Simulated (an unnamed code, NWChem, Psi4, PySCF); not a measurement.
The cost of calculations on CBrCl2F

CBrCl2F (SMILES FC(Cl)(Cl)Br) has 5 atoms, and is taken here as neutral and with spin multiplicity 1. A run at the CCSD(T)/cc-pVDZ level (91 basis functions) took 26 s in the unnamed code, on 1 thread of an Arm Neoverse V2.

Neighbour distances: C–Br 1.94 Å, C–Cl 1.76 Å, C–F 1.33 Å. Single points, computed with the unnamed code. Settings: cc-pVDZ (91 functions). Each one ran with 1 thread of an Arm Neoverse V2.

Method   Energy (hartree)  Correlation energy (hartree)  HOMO–LUMO gap (eV)  Wall time  Notes
PBE      −3631.57239       –                             4.70                7.8 s
SVWN5    −3624.99672       –                             4.65                5.1 s
r²SCAN   −3632.33462       –                             5.14                18 s
HF       −3628.66341       –                             14.22               4.2 s
BHLYP    −3632.39175       –                             9.40                11 s
HSE06    −3631.71723       –                             6.27                11 s
PBE0     −3631.73325       –                             7.06                9.9 s
B2PLYP   −3631.63359       –                             –                   16 s       21 frozen orbitals
MP2      −3629.39049       −0.72708                      –                   5.1 s      21 frozen orbitals
RPA@PBE  −3629.71619       −1.09953                      –                   13 s       21 frozen orbitals
CCSD(T)  −3629.44030       −0.77690                      –                   26 s       21 frozen orbitals

At the same numerical settings on the same kind of machine, PBE0 took about 1.3 times as long as PBE, B2PLYP about 2.0 times and MP2 about 0.65 times. A ratio under one can come from fewer iterations or a quieter host. No ratio to PBE is drawn for HSE06, RPA@PBE or CCSD(T), because of different settings or possibly different loads on the hosts. MP2 gives 94 % of the correlation energy of CCSD(T).

The geometry is the same as above. Single points, run with Psi4 1.11.

Method   Basis                   Energy (hartree)  Correlation energy (hartree)  HOMO–LUMO gap (eV)  Dipole (D)  Hardware                                               Notes
SVWN5    cc-pVDZ (91 functions)  −3624.99672       –                             4.65                0.23        1 thread, Intel Xeon Platinum 8259CL (Cascade Lake)
r²SCAN   cc-pVDZ (91 functions)  −3632.33466       –                             5.14                0.24        1 thread, AMD EPYC 9R45 (Zen 5)
HF       cc-pVDZ (91 functions)  −3628.66341       –                             14.22               0.59        1 thread, AMD EPYC 9R45 (Zen 5)
B3LYP    6-31G* (103 functions)  −3632.18810       –                             6.42                0.24        1 thread, AMD EPYC 9R45 (Zen 5)                        Cartesian functions; also forces
B2PLYP   cc-pVDZ (91 functions)  −3631.63363       –                             –                   –           1 thread, Intel Xeon Platinum 8488C (Sapphire Rapids)  21 frozen orbitals; density fitting for correlation
MP2      cc-pVDZ (91 functions)  −3629.39049       −0.72708                      –                   –           1 thread, AMD EPYC 9R45 (Zen 5)                        21 frozen orbitals
MP3      cc-pVDZ (91 functions)  −3629.41318       −0.74977                      –                   –           1 thread, Intel Xeon Platinum 8259CL (Cascade Lake)    21 frozen orbitals
CCSD(T)  cc-pVDZ (91 functions)  −3629.44030       −0.77690                      –                   –           1 thread, AMD EPYC 7R43 (Zen 3)                        21 frozen orbitals

No ratio to SVWN5/cc-pVDZ is drawn for the higher levels, since the runs differ in hardware or settings. MP2/cc-pVDZ gives 94 % of the correlation energy of CCSD(T)/cc-pVDZ.

The geometry is the same as above. Single points, computed with PySCF 2.14.0. Settings: cc-pVDZ (91 functions). Hardware for each run: 1 thread of an Arm Neoverse V1.

Method   Energy (hartree)  Correlation energy (hartree)  HOMO–LUMO gap (eV)  Dipole (D)  Notes
PBE      −3631.57239       –                             4.70                0.19
r²SCAN   −3632.33460       –                             5.14                0.24
B3LYP    −3632.51570       –                             6.54                0.32
B2PLYP   −3631.63359       –                             –                   –           21 frozen orbitals
CCSD(T)  −3629.44030       −0.77690                      –                   –           21 frozen orbitals

The geometry is the same as above. Single points, run with NWChem 7.2.2 or 7.3.0.

Method   Basis                      Energy (hartree)  Correlation energy (hartree)  HOMO–LUMO gap (eV)  Dipole (D)  Hardware                                               Notes
SVWN5    def2-TZVP (184 functions)  −3625.11641       –                             –                   0.34        56 threads, Arm Neoverse N1
r²SCAN   cc-pVDZ (91 functions)     −3632.33462       –                             –                   –           1 thread, Intel Xeon Platinum 8259CL (Cascade Lake)    also forces
HF       def2-SVP (96 functions)    −3627.95922       –                             –                   –           1 thread, Intel Xeon 6975P-C (Granite Rapids)          also forces
PBE0     def2-SVP (96 functions)    −3631.03529       –                             7.24                0.39        1 thread, Intel Xeon 6975P-C (Granite Rapids)          also forces
B2PLYP   cc-pVDZ (91 functions)     −3631.63359       –                             –                   –           1 thread, Intel Xeon Platinum 8488C (Sapphire Rapids)  21 frozen orbitals
MP2      pcseg-1 (91 functions)     −3628.94114       −0.70938                      –                   –           1 thread, Intel Xeon 6975P-C (Granite Rapids)          21 frozen orbitals; also forces
MP3      cc-pVDZ (91 functions)     −3629.41318       −0.74977                      –                   –           1 thread, Intel Xeon Platinum 8488C (Sapphire Rapids)  21 frozen orbitals
CCSD(T)  cc-pVDZ (91 functions)     −3629.44030       −0.77689                      –                   –           1 thread, AMD EPYC 9R45 (Zen 5)                        21 frozen orbitals

No ratio to SVWN5/def2-TZVP is drawn for the higher levels, since the runs differ in hardware and settings.

The CCSD(T)/cc-pVDZ (unnamed code) run was launched with:
    dft run molecule.yaml --threads 1 --pin off --max-ram 3480MiB --events-out events.jsonl --progress --plain --runs-dir runs

Times are wall-clock times, each measured once, in some cases on a host shared with other jobs. The unnamed code was a development build of December 2026, and later builds may differ in speed. Unless noted, its times include a search for a lower state from other starts. The results hold for the settings shown, and need not be converged.
